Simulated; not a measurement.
# How long does CCSD(T) take for GeN2H5F?

GeN2H5F (SMILES [NH2][GeH]([NH2])[F]) has 9 atoms, and is taken here as neutral and with spin multiplicity 1. A run at the CCSD(T)/def2-SVP level (99 basis functions) finished in 33 s, on 1 thread of an Intel Xeon at 2.5 GHz (Skylake/Cascade Lake).

Neighbour distances: Ge–F 1.79 Å, Ge–N 1.83 Å, Ge–H 1.53 Å, N–H 1.02 Å. Single points, run with an electronic-structure code. Hardware for each run: 1 thread of an Intel Xeon at 2.5 GHz (Skylake/Cascade Lake).

| Method | Basis | Energy (hartree) | Correlation energy (hartree) | HOMO–LUMO gap (eV) | Dipole (D) | Wall time | Notes |
| --- | --- | --- | --- | --- | --- | --- | --- |
| PBE0 | def2-TZVPD (213 functions) | −2289.04383 | – | 7.77 | 1.49 | 27 s | also forces |
| MP2 | def2-TZVPP (211 functions) | −2287.73032 | −0.94042 | – | – | 20 s | 12 frozen orbitals |
| CCSD(T) | def2-SVP (99 functions) | −2287.05534 | −0.80080 | – | – | 33 s | 12 frozen orbitals |

No ratio to PBE0/def2-TZVPD is drawn for MP2/def2-TZVPP or CCSD(T)/def2-SVP, since the runs differ in settings.

Another geometry was used too. Neighbour distances: Ge–F 1.74 Å, Ge–N 1.81 Å, Ge–H 1.49 Å, N–H 1.01 Å. Single point, run with an electronic-structure code. Settings: def2-SVP (99 functions); no search from other starts. r²SCAN-D4 took 6.0 s on 1 thread of an Intel Xeon at 2.5 GHz (Skylake/Cascade Lake). Result: energy −2288.88186 hartree.

The CCSD(T)/def2-SVP run was launched with `dft run input.yaml --threads 1 --pin off --max-ram 2610MiB --events-out events.jsonl --progress --plain --runs-dir runs`.

Times are wall-clock times, each measured once on a host shared with other jobs, which makes it rough. The times of the program are those of a development build of December 2026. Unless noted, its times include a search for a lower state from other starts. The results hold for the settings shown, and need not be converged.
